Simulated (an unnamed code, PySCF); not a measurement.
# What CCSD(T) cost for C5H8O

C5H8O (SMILES C=C(C=O)CC) has 14 atoms, and is taken here as neutral and with spin multiplicity 1. A run at the CCSD(T)/def2-TZVPP level (298 basis functions) finished in 15 min in the unnamed code, on 4 threads of an Arm Neoverse V2.

Neighbour distances: C–O 1.20 Å, C–C 1.33 to 1.53 Å, C–H 1.08 to 1.11 Å. Single points, run with the unnamed code. Each one ran with 4 threads of an Arm Neoverse V2.

| Method | Basis | Energy (hartree) | Correlation energy (hartree) | HOMO–LUMO gap (eV) | Dipole (D) | Wall time | Notes |
| --- | --- | --- | --- | --- | --- | --- | --- |
| BLYP-D4 | def2-TZVPP (298 functions) | −270.56598 | – | 3.20 | – | 2.4 s |  |
| revPBE-D4 | def2-TZVPP (298 functions) | −270.60438 | – | 3.16 | – | 2.4 s |  |
| B97M-V | def2-TZVPP (298 functions) | −270.63636 | – | 3.88 | – | 10 s |  |
| r²SCAN-D4 | def2-TZVPP (298 functions) | −270.49412 | – | 3.59 | 2.83 | 5.5 s | also forces |
| HSE06-D4 | def2-TZVPP (298 functions) | −270.31993 | – | 4.98 | – | 3.5 s |  |
| PBE0-D4 | def2-TZVPP (298 functions) | −270.33573 | – | 5.77 | – | 3.3 s |  |
| r²SCANh-D4 | def2-TZVPP (298 functions) | −270.48064 | – | 4.58 | – | 6.0 s |  |
| PBE-QIDH | def2-TZVPP (298 functions) | −270.28562 | – | – | – | 8.0 s | 6 frozen orbitals |
| MP2 | def2-QZVPP (582 functions) | −270.08144 | −1.12629 | – | – | 36 s | 6 frozen orbitals |
| RPA@PBE | def2-TZVPP (298 functions) | −270.59653 | −1.71562 | – | – | 6.5 s | 6 frozen orbitals |
| CCSD(T) | def2-TZVPP (298 functions) | −270.08888 | −1.14590 | – | – | 15 min | 6 frozen orbitals |

With matching settings and hardware, PBE-QIDH/def2-TZVPP took about 3.3 times as long as BLYP-D4/def2-TZVPP, RPA@PBE/def2-TZVPP about 2.7 times and CCSD(T)/def2-TZVPP about 380 times. No ratio to BLYP-D4/def2-TZVPP is drawn for r²SCAN-D4/def2-TZVPP or MP2/def2-QZVPP, since the runs differ in settings.

Neighbour distances: C–O 1.20 Å, C–C 1.33 to 1.53 Å, C–H 1.08 to 1.11 Å. Single points, run with PySCF 2.14.0. Each run used 1 thread of an Intel Xeon at 2.5 GHz (Skylake/Cascade Lake).

| Method | Basis | Energy (hartree) | Correlation energy (hartree) | HOMO–LUMO gap (eV) | Dipole (D) | Notes |
| --- | --- | --- | --- | --- | --- | --- |
| PBE | 6-31G* (100 functions) | −270.18616 | – | 3.14 | 2.60 | also forces |
| r²SCAN | 6-311+G** (180 functions) | −270.45915 | – | 3.56 | 2.99 | also forces |
| B3LYP | 6-31G* (100 functions) | −270.53975 | – | 5.36 | 2.74 | also forces |
| CCSD(T) | pcseg-1 (124 functions) | −269.71151 | −0.94597 | – | – | 6 frozen orbitals |

At the same numerical settings on the same kind of machine, B3LYP/6-31G* took about as long as PBE/6-31G*. No ratio to PBE/6-31G* is drawn for r²SCAN/6-311+G** or CCSD(T)/pcseg-1, since the runs differ in settings.

The CCSD(T)/def2-TZVPP run was launched with `dft run in.yaml --threads 4 --pin off --events-out ev --progress --plain --max-ram 10444MiB`.

Each time is the wall time of a single run on a host shared with other jobs, which makes it rough. The unnamed code was a development build of December 2026, and later builds may differ in speed. Unless noted, its times include a search for a lower state from other starts. The results hold for the settings shown, and need not be converged.
